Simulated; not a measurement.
# Timings for N2: PBE, RPA@PBE and more

N2 has 2 atoms, and is taken here with a charge of −1 and with spin multiplicity 6, which need not be its ground state. A run at the RPA@PBE/aug-cc-pVTZ level (92 basis functions) took 58 s, on one NVIDIA H100 GPU and 2 threads of an AMD EPYC 7R13 (Zen 3). Every run below took under a minute.

Neighbour distances: N–N 1.41 Å. Single points, computed with an electronic-structure code. Settings: aug-cc-pVTZ (92 functions); unrestricted.

| Method | Energy (hartree) | Correlation energy (hartree) | Wall time | Hardware | Notes |
| --- | --- | --- | --- | --- | --- |
| PBE | −109.03282 | – | 6.0 s | 1 × NVIDIA H100 + 2 threads, AMD EPYC 7R13 (Zen 3) |  |
| r²SCAN | −109.10690 | – | 3.9 s | 1 × NVIDIA H100 + 2 threads, AMD EPYC 7R13 (Zen 3) | also forces |
| HF | −108.66102 | – | 1.4 s | 1 thread, AMD EPYC 7R13 (Zen 3) |  |
| B3LYP | −109.15981 | – | 2.5 s | 1 × NVIDIA H100 + 2 threads, AMD EPYC 7R13 (Zen 3) |  |
| PBE0 | −109.04038 | – | 2.4 s | 1 × NVIDIA H100 + 2 threads, AMD EPYC 7R13 (Zen 3) | also forces |
| ωB97M-V | −109.10379 | – | 7.5 s | 1 × NVIDIA H100 + 2 threads, AMD EPYC 7R13 (Zen 3) | also forces |
| B2PLYP | −109.07350 | – | 2.9 s | 1 × NVIDIA H100 + 2 threads, AMD EPYC 7R13 (Zen 3) | 2 frozen orbitals |
| RPA@PBE | −109.12582 | −0.48204 | 58 s | 1 × NVIDIA H100 + 2 threads, AMD EPYC 7R13 (Zen 3) | 2 frozen orbitals |

No ratio to PBE is drawn for the higher levels, because of different settings or searches for a lower state. The highest filled level lies above zero in at least one run, where the extra charge is then held only by the finite basis.

The RPA@PBE run was launched with `dft run in.yaml --threads 2 --pin off --events-out ev --progress --plain --max-ram 16896MiB --backend cuda --devices 0, --max-vram 18GiB`.

Times are wall-clock times, each measured once on a host shared with other jobs, which makes it rough. Other jobs may have used the GPU too. The times of the program are those of a development build of December 2026. Unless noted, its times include a search for a lower state from other starts. The results hold for the settings shown, and need not be converged.
